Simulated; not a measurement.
How long does CCSD(T) take for C2H5OSi?

C2H5OSi has 9 atoms, and is taken here with a charge of +1 and with spin multiplicity 1. A run at the CCSD(T)/def2-TZVPP level (205 basis functions) finished in 82 s, on 2 threads of an Arm Neoverse V2.

Neighbour distances: Si–C 1.96 Å, C–O 1.23 to 1.46 Å, Si–H 1.52 Å, C–H 1.09 to 1.10 Å. Single points, run with an electronic-structure code. Settings: def2-TZVPP (205 functions). Hardware for each run: 2 threads of an Arm Neoverse V2.

Method     Energy (hartree)  Correlation energy (hartree)  HOMO–LUMO gap (eV)  Wall time  Notes
PBE-D4     −443.28168        –                             –                   3.1 s
r²SCAN-D4  −443.49181        –                             –                   6.0 s
B3LYP-D4   −443.64552        –                             –                   3.0 s
PBE0-D4    −443.31080        –                             3.22                3.2 s
ωB97M-V    −443.52781        –                             –                   11 s
CCSD(T)    −442.86109        −0.71309                      –                   82 s       8 frozen orbitals

With matching settings and hardware, r²SCAN-D4 took about 2.0 times as long as PBE-D4, ωB97M-V about 3.6 times and CCSD(T) about 27 times.

The CCSD(T) run was launched with:
    dft run in.yaml --threads 2 --pin off --events-out ev --progress --plain --max-ram 4352MiB

Each time is the wall time of a single run on a host shared with other jobs, which makes it rough. The times of the program are those of a development build of December 2026. Unless noted, its times include a search for a lower state from other starts. The results hold for the settings shown, and need not be converged.
